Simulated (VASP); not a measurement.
# How long does r²SCAN take for Y2NF2?

The system is a slab of composition Y2NF2. A run at the r²SCAN level (5 atoms, 12×12×1 k mesh) took 18 min in VASP, with 1 MPI rank on an AMD EPYC (Zen 5).

Cell: 5 atoms, edges of 3.442, 3.442 and 34.000 Å, angles of 90°, 90° and 120°. Single points with forces and stress, computed with VASP 6.6.1. Settings: a 12×12×1 k mesh; no spin polarisation.

| Method | Basis | Gap (eV) | Largest force (eV/Å) | Wall time | Hardware |
| --- | --- | --- | --- | --- | --- |
| PBE-D3(BJ) | PAW (F, N, Y_sv), 520 eV | none | 0.006 | 13 min | 1 MPI rank, Intel Xeon Platinum 8481C (Sapphire Rapids) |
| r²SCAN | PAW (F, N, Y_sv), 580 eV | none | 0.148 | 18 min | 1 MPI rank, AMD EPYC (Zen 5) |

No ratio is drawn from the two times, since the runs differ in hardware and settings. The time of r²SCAN includes a first step with PBE, which took 5.2 min.

Each step of the r²SCAN run was launched with `mpirun -np 1 vasp_std > vasp.out`.

Times are wall-clock times, each measured once on a shared host, where other jobs can slow it. Results belong to these settings; their convergence is not shown here.
